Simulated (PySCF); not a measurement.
# How long does B3LYP take for C3H5AlBrF?

C3H5AlBrF has 11 atoms, and is taken here as neutral and with spin multiplicity 1. An NMR calculation at the B3LYP/pcSseg-1 level (158 basis functions) finished in 19 s in PySCF, on 1 thread of an Arm Neoverse V1.

Neighbour distances include: Al–Br 2.28 Å, Al–F 2.07 Å, Al–C 1.98 Å, C–F 1.40 Å. NMR calculations, run with PySCF 2.14.0 (with in-house routines). Settings: pcSseg-1 (158 functions); density fitting. Each one ran with 1 thread of an Arm Neoverse V1.
- LDA: 22 s; mean C shielding 78.0 ppm, mean H shielding 26.72 ppm, HOMO–LUMO gap 4.93 eV
- PBE: 25 s; mean C shielding 81.6 ppm, mean H shielding 27.21 ppm, HOMO–LUMO gap 5.05 eV
- B3LYP: 19 s; mean C shielding 79.4 ppm, mean H shielding 27.51 ppm, HOMO–LUMO gap 6.82 eV
- PBE0: 19 s; mean C shielding 85.6 ppm, mean H shielding 27.34 ppm, HOMO–LUMO gap 7.33 eV
- ωB97X-D: 29 s; mean C shielding 85.6 ppm, mean H shielding 27.52 ppm, HOMO–LUMO gap 11.01 eV

At the same numerical settings on the same kind of machine, PBE0 took about 0.77 times as long as PBE. A ratio under one can come from fewer iterations or a quieter host.

Times are wall-clock times, each measured once on a host shared with other jobs, which makes it rough. The results hold for the settings shown, and need not be converged.
